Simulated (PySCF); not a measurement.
# C4F3N: results and run times by method

C4F3N (SMILES N#CC#CC(F)(F)F) has 8 atoms, and is taken here as neutral and with spin multiplicity 1. An NMR calculation at the PBE0/pcSseg-1 level (136 basis functions) finished in 13 s in PySCF, on 1 thread of an Arm Neoverse V2. Every run below took under a minute.

Neighbour distances: C–F 1.34 Å, C–N 1.15 Å, C–C 1.21 to 1.46 Å. NMR calculations, computed with PySCF 2.14.0 (with in-house routines). Settings: pcSseg-1 (136 functions); density fitting. Each one ran with 1 thread of an Arm Neoverse V2.

| Method | Mean C shielding (ppm) | HOMO–LUMO gap (eV) | Wall time | Notes |
| --- | --- | --- | --- | --- |
| B97-2 | 95.5 | 6.96 | 9.1 s |  |
| PBE0 | 93.8 | 7.28 | 13 s | also field gradients and fields on a grid |

No cost ratio is given, since the runs differ in settings.

Each time is the wall time of a single run on a shared host, where other jobs can slow it. The results hold for the settings shown, and need not be converged.
